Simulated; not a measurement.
What LDA and CCSD(T) cost for C3H9FSi

C3H9FSi (SMILES C[SiH2]C(C)F) has 14 atoms, and is taken here as neutral and with spin multiplicity 1. A run at the CCSD(T)/def2-TZVPP level (292 basis functions) took 5.0 min, on 4 threads of an Arm Neoverse V2. Every run below took under ten minutes.

Neighbour distances include: Si–C 1.87 to 1.90 Å, C–F 1.41 Å, C–C 1.51 Å, Si–H 1.49 Å. Single points, computed with an electronic-structure code. Each run used 4 threads of an Arm Neoverse V2.

Method      Basis                       Energy (hartree)  Correlation energy (hartree)  HOMO–LUMO gap (eV)  Dipole (D)  Wall time  Notes
LDA         def2-TZVPP (292 functions)  −506.22394        –                             6.53                –           1.4 s
BLYP-D4     def2-TZVPP (292 functions)  −509.10613        –                             6.61                –           2.6 s
B97M-V      def2-TZVPP (292 functions)  −509.06619        –                             7.18                –           11 s
r²SCAN-D4   def2-TZVPP (292 functions)  −509.03112        –                             7.45                1.52        6.0 s      also forces
HSE06-D4    def2-TZVPP (292 functions)  −508.79414        –                             8.08                –           3.8 s
PBE0-D4     def2-TZVPP (292 functions)  −508.81330        –                             8.85                –           3.5 s
r²SCAN0-D4  def2-TZVPP (292 functions)  −509.00582        –                             9.41                –           5.5 s
PBE-QIDH    def2-TZVPP (292 functions)  −508.69325        –                             –                   –           7.0 s      9 frozen orbitals
MP2         def2-QZVPP (568 functions)  −508.30820        −0.97102                      –                   –           30 s       9 frozen orbitals
RPA@PBE     def2-TZVPP (292 functions)  −508.78019        −1.52121                      –                   –           6.5 s      9 frozen orbitals
CCSD(T)     def2-TZVPP (292 functions)  −508.31110        −0.99295                      –                   –           5.0 min    9 frozen orbitals

On like hardware and at like settings, PBE-QIDH/def2-TZVPP took about 4.8 times as long as LDA/def2-TZVPP, RPA@PBE/def2-TZVPP about 4.5 times and CCSD(T)/def2-TZVPP about 210 times. No ratio to LDA/def2-TZVPP is drawn for r²SCAN-D4/def2-TZVPP or MP2/def2-QZVPP, since the runs differ in settings.

The CCSD(T)/def2-TZVPP run was launched with:
    dft run in.yaml --threads 4 --pin off --events-out ev --progress --plain --max-ram 10444MiB

Each time is the wall time of a single run on a shared host, where other jobs can slow it. The times of the program are those of a development build of December 2026. Unless noted, its times include a search for a lower state from other starts. Results belong to these settings; their convergence is not shown here.
